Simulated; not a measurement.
# CH3BMgSi at 2 levels of theory: results, times and hardware

CH3BMgSi (SMILES BC#[Si][MgH]) has 7 atoms, and is taken here as neutral and with spin multiplicity 1. A run at the r²SCAN-D4/def2-SVP level (79 basis functions) needed 4.5 s, on 1 thread of an Intel Xeon at 2.5 GHz (Skylake/Cascade Lake).

Neighbour distances include: Mg–Si 2.49 Å, Si–C 1.72 Å, B–C 1.47 Å, Mg–H 1.66 Å. Single points, run with an electronic-structure code. Each run used 1 thread of an Intel Xeon at 2.5 GHz (Skylake/Cascade Lake).
- r²SCAN-D4 (def2-SVP, 79 functions; no search from other starts): 4.5 s; energy −553.89366 hartree
- HF (STO-3G, 31 functions): 0.69 s; energy −546.04884 hartree

No cost ratio is given, since the runs differ in settings.

The r²SCAN-D4/def2-SVP run was launched with `dft run input.yaml --threads 1 --pin off --max-ram 2610MiB --events-out events.jsonl --progress --plain --runs-dir runs`.

Each time is the wall time of a single run on a host shared with other jobs, which makes it rough. The times of the program are those of a development build of December 2026. Unless noted, its times include a search for a lower state from other starts. The results hold for the settings shown, and need not be converged.
